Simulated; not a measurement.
# The cost of calculations on Ti3

Ti3 has 3 atoms, and is taken here with a charge of +1 and with spin multiplicity 4, which need not be its ground state. A run at the RPA@PBE/def2-TZVP level (135 basis functions) needed 9.5 s, on 4 threads of an Intel Xeon at 2.5 GHz, building on an earlier run. Every run below took under five minutes.

Neighbour distances: Ti–Ti 2.23 to 2.41 Å. Single points, run with an electronic-structure code. Settings: def2-TZVP (135 functions); unrestricted; no search from other starts; started from an earlier run. Hardware for each run: 4 threads of an Intel Xeon at 2.5 GHz.

| Method | Energy (hartree) | Correlation energy (hartree) | Wall time | Notes |
| --- | --- | --- | --- | --- |
| LDA | −2541.91459 | – | 7.0 s |  |
| PBE-D4 | −2547.35165 | – | 14 s |  |
| B97M-V | −2547.32146 | – | 60 s |  |
| r²SCAN-D4 | −2547.88614 | – | 36 s |  |
| HSE06-D4 | −2547.32233 | – | 30 s |  |
| PBE0-D4 | −2547.34474 | – | 26 s |  |
| B2PLYP | −2547.37580 | – | 94 s | 15 frozen orbitals |
| RPA@PBE | −2546.27134 | −1.77179 | 9.5 s | 15 frozen orbitals |

No ratio to PBE-D4 is drawn for the higher levels, because of a start from an earlier run. ⟨S²⟩ of the unrestricted determinant reaches 6.08, against 3.75 for a pure spin state.

The RPA@PBE run was launched with `dft run in.yaml --threads 4 --pin off --events-out ev --progress --plain --max-ram 3916MiB`.

Each time is the wall time of a single run on a shared host, where other jobs can slow it. The program was a development build of December 2026, and later builds may differ in speed. Results belong to these settings; their convergence is not shown here.
